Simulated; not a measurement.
# Timings for C5H4N2O: HF and r²SCAN

C5H4N2O (SMILES N#Cc1cccn1O) has 12 atoms, and is taken here as neutral and with spin multiplicity 1. A run at the r²SCAN-D4/def2-SVP level (132 basis functions) needed 3.3 s, on 2 threads of an Arm Neoverse V2.

Neighbour distances include: N–O 1.38 Å, C–N 1.15 to 1.37 Å, C–C 1.38 to 1.39 Å, O–H 0.97 Å. Single points, computed with an electronic-structure code. Each one ran with 2 threads of an Arm Neoverse V2.

| Method | Basis | Energy (hartree) | HOMO–LUMO gap (eV) | Wall time | Notes |
| --- | --- | --- | --- | --- | --- |
| r²SCAN-D4 | def2-SVP (132 functions) | −377.08551 | 4.65 | 3.3 s | no search from other starts |
| HF | STO-3G (44 functions) | −370.56985 | – | 0.24 s |  |

No ratio is drawn from the two times, since the runs differ in settings.

The r²SCAN-D4/def2-SVP run was launched with `dft run input.yaml --threads 2 --pin off --max-ram 5220MiB --events-out events.jsonl --progress --plain --runs-dir runs`.

Times are wall-clock times, each measured once on a shared host, where other jobs can slow it. The program was a development build of December 2026, and later builds may differ in speed. Unless noted, its times include a search for a lower state from other starts. Results belong to these settings; their convergence is not shown here.
